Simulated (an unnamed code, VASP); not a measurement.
# What r²SCAN cost for RbScSe2

The system is a crystal of composition RbScSe2. A relaxation of cell and atoms at the r²SCAN level (4 atoms, 7×7×7 k mesh) took 76 s in the unnamed code, on 2 threads of an Arm Neoverse V1, building on an earlier run.

Starting cell: 4 atoms, space group R-3m, edges of 3.987, 3.987 and 8.193 Å, angles of 104.1°, 104.1° and 60°, 27.06 Å³ per atom. Relaxation of cell and atoms, computed with the unnamed code. Further output: DOS, Bader charges, populations and fields on a grid. Settings: plane waves to 500 eV with PAW; a 7×7×7 k mesh; no spin polarisation; started from an earlier run. r²SCAN took 76 s on 2 threads of an Arm Neoverse V1. Result: relaxed volume 27.59 Å³/atom, gap 1.80 eV.

Starting cell: 4 atoms, space group R-3m, edges of 4.280, 4.280 and 7.933 Å, angles of 105.6°, 105.6° and 60°, 29.90 Å³ per atom. Relaxation of the atoms, computed with VASP 6.6.1. Settings: plane waves to 450 eV with PAW (Rb_sv, Sc_sv, Se); a 6×6×6 k mesh; no spin polarisation; LDA. Result: gap 1.54 eV.

A busy host probably lengthened the run of LDA.

The r²SCAN run was launched with `dft run input.yaml --threads 2 --pin off --max-ram 3584MiB --backend cpu --events-out ev --progress --plain --runs-dir out`.

Each time is the wall time of a single run on a shared host, where other jobs can slow it. The times of the unnamed code are those of a development build of December 2026. Gaps are read on the k mesh, which can miss the band edges. The results hold for the settings shown, and need not be converged.
